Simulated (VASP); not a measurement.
# The cost of calculations on KFeCl3

The system is a crystal of composition KFeCl3. A run at the r²SCAN level (5 atoms, 7×7×7 k mesh) took 2.6 min in VASP, with 1 MPI rank on an AMD EPYC 9R45 (Zen 5).

Cell: 5 atoms, space group Pm-3m, edges of 4.765 Å, angles of 90°, 21.64 Å³ per atom. Single points, computed with VASP 6.6.1. Settings: no spin polarisation.
- RPBE (plane waves to 600 eV with PAW (Cl, Fe, K_sv); 4×4×4 mesh): 28 s with 1 MPI rank on an Intel Xeon 6975P-C (Granite Rapids); no gap, pressure 2.1 GPa
- r²SCAN (plane waves to 520 eV with PAW (Cl, Fe, K_sv); 7×7×7 mesh): 2.6 min with 1 MPI rank on an AMD EPYC 9R45 (Zen 5); gap 0.63 eV, pressure −0.9 GPa

No ratio is drawn from the two times, since the runs differ in hardware and settings. The time of r²SCAN includes a first step with PBE, which took 29 s.

Each step of the r²SCAN run was launched with `mpirun -np 1 vasp_std > vasp.out`.

Times are wall-clock times, each measured once on a shared host, where other jobs can slow it. Gaps are read on the k mesh, which can miss the band edges. Results belong to these settings; their convergence is not shown here.
